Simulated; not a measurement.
# How long does CCSD(T) take for CH4BrNaSi2?

CH4BrNaSi2 has 9 atoms, and is taken here as neutral and with spin multiplicity 1. A run at the CCSD(T)/def2-SVP level (117 basis functions) needed 15 s, on 2 threads of an Arm Neoverse V2. Every run below took under a minute.

Neighbour distances include: Si–Br 2.53 Å, Na–Br 2.79 Å, Si–Si 2.24 Å, Na–Si 2.90 to 3.25 Å. Single points, computed with an electronic-structure code. Each run used 2 threads of an Arm Neoverse V2.
- PBE0 (def2-TZVPD, 251 functions; also forces): 14 s; energy −3355.32537 hartree, HOMO–LUMO gap 3.58 eV, dipole 6.50 D
- MP2 (def2-TZVPP, 251 functions; 21 frozen orbitals): 9.3 s; energy −3353.24733 hartree, correlation energy −0.85988 hartree
- CCSD(T) (def2-SVP, 117 functions; 21 frozen orbitals): 15 s; energy −3352.40628 hartree, correlation energy −0.63645 hartree

No ratio to PBE0/def2-TZVPD is drawn for MP2/def2-TZVPP or CCSD(T)/def2-SVP, since the runs differ in settings.

The CCSD(T)/def2-SVP run was launched with `dft run input.yaml --threads 2 --pin off --max-ram 4350MiB --events-out events.jsonl --progress --plain --runs-dir runs`.

Each time is the wall time of a single run on a host shared with other jobs, which makes it rough. The times of the program are those of a development build of December 2026. Unless noted, its times include a search for a lower state from other starts. Results belong to these settings; their convergence is not shown here.
